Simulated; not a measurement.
# C4H7AlBrN at 3 levels of theory: results, times and hardware

C4H7AlBrN has 14 atoms, and is taken here as neutral and with spin multiplicity 1. A run at the CCSD(T)/def2-SVP level (155 basis functions) needed 54 s, on 4 threads of an Arm Neoverse V1.

Neighbour distances include: Al–Br 2.27 Å, Al–N 2.31 Å, Al–C 1.95 to 2.11 Å, C–N 1.19 Å. Single points, computed with an electronic-structure code. Each run used 4 threads of an Arm Neoverse V1.

| Method | Basis | Energy (hartree) | Correlation energy (hartree) | Wall time | Notes |
| --- | --- | --- | --- | --- | --- |
| MP2 | def2-TZVPP (343 functions) | −3025.69919 | −1.21516 | 16 s | 19 frozen orbitals |
| CCSD(T) | def2-SVP (155 functions) | −3024.93212 | −1.08665 | 54 s | 19 frozen orbitals |

No cost ratio is given, since the runs differ in settings.

Another geometry was used too. Neighbour distances include: Al–Br 2.25 Å, Al–N 2.10 Å, Al–C 1.98 to 2.25 Å, C–N 1.18 Å. Single point, computed with an electronic-structure code. Settings: def2-SVP (155 functions); no search from other starts. r²SCAN-D4 took 2.7 s on 4 threads of an Arm Neoverse V1. Result: energy −3027.33201 hartree.

The CCSD(T)/def2-SVP run was launched with `dft run input.yaml --threads 4 --pin off --max-ram 7830MiB --events-out events.jsonl --progress --plain --runs-dir runs`.

Times are wall-clock times, each measured once on a shared host, where other jobs can slow it. The program was a development build of December 2026, and later builds may differ in speed. Unless noted, its times include a search for a lower state from other starts. The results hold for the settings shown, and need not be converged.
